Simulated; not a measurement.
CH5F2P2: results and run times by method

CH5F2P2 (SMILES FCF.[PH-]P) has 10 atoms, and is taken here with a charge of −1 and with spin multiplicity 1. A run at the CCSD(T)/def2-SVP level (103 basis functions) finished in 31 s, on 1 thread of an Intel Xeon at 2.5 GHz (Skylake/Cascade Lake). Every run below took under a minute.

Neighbour distances: P–P 2.09 Å, C–F 1.35 Å, P–H 1.37 to 1.40 Å, C–H 1.10 to 1.11 Å. No bond of normal length joins CH2F2 and P2H3, which come within 2.53 Å. Single points, run with an electronic-structure code. Settings: def2-SVP (103 functions). Each run used 1 thread of an Intel Xeon at 2.5 GHz (Skylake/Cascade Lake).

Method            Energy (hartree)  Correlation energy (hartree)  Wall time  Notes
BLYP-D4           −923.04600        –                             3.6 s
SVWN5             −918.92205        –                             2.7 s
B97M-V            −922.84008        –                             18 s
r²SCAN            −922.93376        –                             7.8 s
HF                −920.69731        –                             3.6 s
B3LYP-D3(BJ)-ATM  −923.14509        –                             6.0 s
PBE0-D3(BJ)-ATM   −922.60696        –                             5.4 s
ωB97X-V           −922.90693        –                             23 s
B2PLYP            −922.61810        –                             10 s       13 frozen orbitals
RPA@PBE           −921.86861        −1.21852                      7.5 s      13 frozen orbitals
CCSD(T)           −921.52787        −0.83056                      31 s       13 frozen orbitals

On like hardware and at like settings, PBE0-D3(BJ)-ATM took about 1.5 times as long as BLYP-D4, B2PLYP about 2.8 times and RPA@PBE about 2.1 times. No ratio to BLYP-D4 is drawn for CCSD(T), since the runs differ in settings.

The CCSD(T) run was launched with:
    dft run in.yaml --threads 1 --pin off --max-ram 2610MiB --events-out events.jsonl --progress --plain --runs-dir runs

Each time is the wall time of a single run on a shared host, where other jobs can slow it. The program was a development build of December 2026, and later builds may differ in speed. Unless noted, its times include a search for a lower state from other starts. Results belong to these settings; their convergence is not shown here.
